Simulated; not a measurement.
# Timings for C2H6Be: PBE, CCSD(T) and more

C2H6Be has 9 atoms, and is taken here with a charge of −1 and with spin multiplicity 2. A run at the CCSD(T)/def2-TZVPD level (150 basis functions) finished in 39 s, on 4 threads of an Arm Neoverse V2, building on an earlier run. Every run below took under a minute.

Neighbour distances: Be–C 1.68 Å, C–H 1.10 Å. Single points, computed with an electronic-structure code. Settings: def2-TZVPD (150 functions); unrestricted. Each run used 4 threads of an Arm Neoverse V2.

| Method | Energy (hartree) | Correlation energy (hartree) | Wall time | Notes |
| --- | --- | --- | --- | --- |
| PBE-D4 | −94.42590 | – | 1.8 s | no search from other starts; started from an earlier run |
| r²SCAN-D4 | −94.50788 | – | 5.5 s | no search from other starts; started from an earlier run |
| PBE0-D4 | −94.44633 | – | 13 s |  |
| CCSD(T) | −94.34630 | −0.49320 | 39 s | 2 frozen orbitals; no search from other starts; started from an earlier run |

No ratio to PBE-D4 is drawn for r²SCAN-D4, PBE0-D4 or CCSD(T), because of different settings or a start from an earlier run. The highest filled level lies above zero in at least one run, where the extra charge is then held only by the finite basis. The T1 diagnostic reaches 0.052, so coupled cluster is less dependable here than usual.

The CCSD(T) run was launched with `dft run in.yaml --threads 4 --pin off --events-out ev --progress --plain --max-ram 3916MiB`.

Times are wall-clock times, each measured once on a shared host, where other jobs can slow it. The program was a development build of December 2026, and later builds may differ in speed. Unless noted, its times include a search for a lower state from other starts. Results belong to these settings; their convergence is not shown here.
